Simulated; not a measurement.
# Timings for Ti16C16F: LDA, r²SCAN and more

The system is a supercell of composition Ti16C16F. A run at the r²SCAN level (33 atoms, 3×3×3 k mesh) finished in 45 s, on 8 threads of an Arm Neoverse V2. Every run below took under a minute.

Cell: 33 atoms, edges of 7.504 Å, angles of 109.5°, 9.86 Å³ per atom. Single points with forces, run with an electronic-structure code. Settings: a 3×3×3 k mesh; no spin polarisation. Each run used 8 threads of an Arm Neoverse V2.

| Method | Basis | Gap (eV) | Largest force (eV/Å) | Wall time |
| --- | --- | --- | --- | --- |
| LDA | PAW (an earlier set), 420 eV | none | 0.172 | 23 s |
| PBEsol | PAW (an earlier set), 420 eV | none | 0.105 | 22 s |
| r²SCAN | PAW (an earlier set), 500 eV | none | 0.235 | 45 s |

No ratio to LDA is drawn for r²SCAN, since the runs differ in settings.

The r²SCAN run was launched with `dft run input.yaml --threads 8 --pin off --max-ram 19783MiB --backend cpu --events-out ev --progress --plain --runs-dir out`.

Each time is the wall time of a single run on a shared host, where other jobs can slow it. The program was a development build of December 2026, and later builds may differ in speed. The results hold for the settings shown, and need not be converged.
